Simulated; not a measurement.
# NaCaSnHS: results and run times by method

NaCaSnHS (SMILES [Na][Ca-]1[S+]=[SnH]1) has 5 atoms, and is taken here as neutral and with spin multiplicity 1. A run at the r²SCAN-D4/def2-SVP level (88 basis functions) took 1.8 s, on 2 threads of an Intel Xeon at 2.7 GHz. Every run below took under ten seconds.

Neighbour distances include: Ca–Sn 3.51 Å, Sn–S 2.32 Å, Ca–S 2.58 Å, Na–Ca 2.95 Å. Single points, run with an electronic-structure code. Each one ran with 2 threads of an Intel Xeon at 2.7 GHz.

| Method | Basis | Energy (hartree) | Wall time | Notes |
| --- | --- | --- | --- | --- |
| r²SCAN-D4 | def2-SVP (88 functions) | −1452.73634 | 1.8 s | no search from other starts; core potential |
| HF | STO-3G (59 functions) | −7186.90397 | 0.89 s |  |

No cost ratio is given, since the runs differ in settings.

The r²SCAN-D4/def2-SVP run was launched with `dft run input.yaml --threads 2 --pin off --max-ram 4350MiB --events-out events.jsonl --progress --plain --runs-dir runs`.

Times are wall-clock times, each measured once on a shared host, where other jobs can slow it. The program was a development build of December 2026, and later builds may differ in speed. Unless noted, its times include a search for a lower state from other starts. The results hold for the settings shown, and need not be converged.
